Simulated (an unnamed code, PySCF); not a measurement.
# The cost of calculations on C3H5ClN2Si

C3H5ClN2Si (SMILES Cl[SiH2]n1ccnc1) has 12 atoms, and is taken here as neutral and with spin multiplicity 1. A run at the CCSD(T)/def2-SVP level (131 basis functions) took 12 s in the unnamed code, on 4 threads of an Arm Neoverse V2.

Neighbour distances include: Si–Cl 2.00 Å, Si–N 1.75 Å, C–N 1.29 to 1.38 Å, C–C 1.36 Å. NMR calculations, computed with PySCF 2.14.0 (with in-house routines). Settings: density fitting. Each one ran with 1 thread of an Arm Neoverse V2.
- LDA (MINI, 48 functions): mean C shielding 109.7 ppm, mean H shielding 24.26 ppm, HOMO–LUMO gap 4.18 eV
- OLYP (6-311G**, 172 functions; also field gradients and a triplet excitation): mean C shielding 62.1 ppm, mean H shielding 25.38 ppm, HOMO–LUMO gap 4.68 eV
- PBE0 (pcSseg-1, 158 functions; also field gradients): mean C shielding 51.9 ppm, mean H shielding 25.02 ppm, HOMO–LUMO gap 6.72 eV

No ratio to LDA/MINI is drawn for PBE0/pcSseg-1, since the runs differ in settings.

Another geometry was used too. Neighbour distances include: Si–Cl 2.06 Å, Si–N 1.76 Å, C–N 1.30 to 1.39 Å, C–C 1.37 Å. Single points, run with the unnamed code. Each one ran with 4 threads of an Arm Neoverse V2.
- MP2 (def2-TZVPP, 309 functions; 15 frozen orbitals): 5.7 s; energy −975.20217 hartree, correlation energy −1.18013 hartree
- CCSD(T) (def2-SVP, 131 functions; 15 frozen orbitals): 12 s; energy −974.52815 hartree, correlation energy −1.02390 hartree

No ratio is drawn from the two times, since the runs differ in settings.

Neighbour distances include: Si–Cl 2.00 Å, Si–N 1.75 Å, C–N 1.29 to 1.38 Å, C–C 1.36 Å. Single point, computed with the unnamed code. Settings: def2-SVP (131 functions); no search from other starts. r²SCAN-D4 took 1.6 s on 4 threads of an Arm Neoverse V2. Result: energy −976.00003 hartree.

The CCSD(T)/def2-SVP run was launched with `dft run input.yaml --threads 4 --pin off --max-ram 7830MiB --events-out events.jsonl --progress --plain --runs-dir runs`.

Each time is the wall time of a single run on a host shared with other jobs, which makes it rough. The unnamed code was a development build of December 2026, and later builds may differ in speed. Unless noted, its times include a search for a lower state from other starts. The results hold for the settings shown, and need not be converged.
